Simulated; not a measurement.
# C24H14O6 at 2 levels of theory: results, times and hardware

C24H14O6 has 44 atoms, and is taken here with a charge of +1 and with spin multiplicity 2. A run at the PBE0-D4/def2-TZVP level (1014 basis functions) needed 15 s, on one NVIDIA H100 GPU and 2 threads of an AMD EPYC 7R13 (Zen 3). Every run below took under a minute.

Neighbour distances: C–O 1.36 Å, C–C 1.37 to 1.43 Å, C–H 1.09 Å. Single points, computed with an electronic-structure code. Settings: def2-TZVP (1014 functions); unrestricted; no search from other starts; density fitting. Each run used one NVIDIA H100 GPU and 2 threads of an AMD EPYC 7R13 (Zen 3).
- PBE-D4 (started from an earlier run): 11 s; energy −1373.00151 hartree
- PBE0-D4: 15 s; energy −1373.02090 hartree

No ratio is drawn from the two times, since the runs differ in settings.

The PBE0-D4 run was launched with `dft run in.yaml --threads 2 --pin off --events-out ev --progress --plain --max-ram 20480MiB --backend cuda --devices 0, --max-vram 18GiB`.

Each time is the wall time of a single run on a host shared with other jobs, which makes it rough. Other jobs may have used the GPU too. The times of the program are those of a development build of December 2026. The results hold for the settings shown, and need not be converged.
